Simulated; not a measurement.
# MgB17O26: results and run times by method

The system is a supercell of composition MgB17O26 with a charge of +1 per cell. A run at the HSE06 level (44 atoms, 1×1×1 shifted k mesh) took 23 s, on 8 threads of an Arm Neoverse V2, building on an earlier run. Every run below took under a minute.

Cell: 44 atoms, edges of 7.531, 7.531 and 8.366 Å, angles of 90°, 90° and 120°, 9.34 Å³ per atom. Single points with forces, computed with an electronic-structure code. Settings: a 1×1×1 shifted k mesh; no spin polarisation. Each one ran with 8 threads of an Arm Neoverse V2.
- LDA (plane waves to 420 eV with PAW (an earlier set)): 2.9 s; gap 4.99 eV, largest force 0.461 eV/Å
- r²SCAN (plane waves to 500 eV with PAW (an earlier set)): 4.8 s; gap 5.88 eV, largest force 0.315 eV/Å
- HSE06 (plane waves to 420 eV with PAW (an earlier set); started from an earlier run; also populations and analysis of states): 23 s; gap 7.09 eV, largest force 0.531 eV/Å

No ratio to LDA is drawn for r²SCAN or HSE06, since the runs differ in settings. The gap is 2.10 eV wider with HSE06 than with LDA.

The HSE06 run was launched with `dft run input.yaml --threads 8 --pin off --max-ram 19783MiB --backend cpu --events-out ev --progress --plain --runs-dir out`.

Times are wall-clock times, each measured once on a host shared with other jobs, which makes it rough. The times of the program are those of a development build of December 2026. Gaps lie between the cell's highest filled and lowest empty level on the k mesh. The 1×1×1 mesh is coarse, and a denser one would cost more. The results hold for the settings shown, and need not be converged.
